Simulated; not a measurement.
# C3H6FNSi at 2 levels of theory: results, times and hardware

C3H6FNSi (SMILES C=C(C=N)[SiH2]F) has 12 atoms, and is taken here as neutral and with spin multiplicity 3, which need not be its ground state. A run at the PBE0/def2-SVPD level (175 basis functions) needed 15 s, on 2 threads of an Arm Neoverse V2. Every run below took under a minute.

Neighbour distances include: Si–F 1.64 Å, Si–C 1.88 Å, C–N 1.28 Å, C–C 1.35 to 1.46 Å. Single point, computed with an electronic-structure code. Settings: def2-SVPD (175 functions); unrestricted. PBE0 took 15 s on 2 threads of an Arm Neoverse V2. Result: energy −561.21281 hartree.

Another geometry was used too. Neighbour distances include: Si–F 1.62 Å, Si–C 1.89 Å, C–N 1.26 Å, C–C 1.33 to 1.45 Å. Single point, run with an electronic-structure code. Settings: def2-SVP (118 functions); unrestricted; no search from other starts. r²SCAN-D4 took 6.6 s on 2 threads of an Arm Neoverse V2. Result: energy −561.44215 hartree.

The PBE0/def2-SVPD run was launched with `dft run input.yaml --threads 2 --pin off --max-ram 4350MiB --events-out events.jsonl --progress --plain --runs-dir runs`.

Each time is the wall time of a single run on a shared host, where other jobs can slow it. The times of the program are those of a development build of December 2026. Unless noted, its times include a search for a lower state from other starts. The results hold for the settings shown, and need not be converged.
